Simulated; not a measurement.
The cost of calculations on CH8AlN

CH8AlN has 11 atoms, and is taken here as neutral and with spin multiplicity 1. A run at the CCSD(T)/def2-TZVPP level (216 basis functions) finished in 23 s, on 2 threads of an Intel Xeon 6975P-C (Granite Rapids). Every run below took under a minute.

Neighbour distances: Al–N 1.77 Å, Al–H 1.58 Å, N–H 1.01 Å, C–H 1.09 Å. No bond of normal length joins AlNH4 and CH4, which come within 2.71 Å. Single points, computed with an electronic-structure code. Hardware for each run: 2 threads of an Intel Xeon 6975P-C (Granite Rapids).

Method     Basis                       Energy (hartree)  Correlation energy (hartree)  HOMO–LUMO gap (eV)  Wall time  Notes
LDA        def2-TZVPP (216 functions)  −338.21943        –                             –                   0.85 s
PBE-D4     def2-TZVPP (216 functions)  −339.89664        –                             –                   1.2 s
B97M-V     def2-TZVPP (216 functions)  −340.11153        –                             –                   4.0 s
r²SCAN-D4  def2-TZVPP (216 functions)  −340.08303        –                             –                   2.0 s
HF         STO-3G (27 functions)       −334.81183        –                             –                   0.10 s
B3LYP-D4   def2-TZVPP (216 functions)  −340.21828        –                             –                   1.6 s
PBE0-D4    def2-TZVPP (216 functions)  −339.93654        –                             7.18                1.8 s
ωB97M-V    def2-TZVPP (216 functions)  −340.08756        –                             –                   4.4 s
B2PLYP     def2-TZVPP (216 functions)  −339.96583        –                             –                   3.3 s      7 frozen orbitals
MP2        def2-QZVPP (424 functions)  −339.52143        −0.54174                      –                   13 s       7 frozen orbitals
RPA@PBE    def2-TZVPP (216 functions)  −339.83279        −0.90047                      –                   3.3 s      7 frozen orbitals
CCSD(T)    def2-TZVPP (216 functions)  −339.53588        −0.56905                      –                   23 s       7 frozen orbitals

At the same numerical settings on the same kind of machine, B2PLYP/def2-TZVPP took about 2.6 times as long as PBE-D4/def2-TZVPP, RPA@PBE/def2-TZVPP about 2.6 times and CCSD(T)/def2-TZVPP about 18 times. No ratio to PBE-D4/def2-TZVPP is drawn for MP2/def2-QZVPP, since the runs differ in settings.

The CCSD(T)/def2-TZVPP run was launched with:
    dft run in.yaml --threads 2 --pin off --events-out ev --progress --plain --max-ram 4352MiB

Each time is the wall time of a single run on a host shared with other jobs, which makes it rough. The program was a development build of December 2026, and later builds may differ in speed. Unless noted, its times include a search for a lower state from other starts. The results hold for the settings shown, and need not be converged.
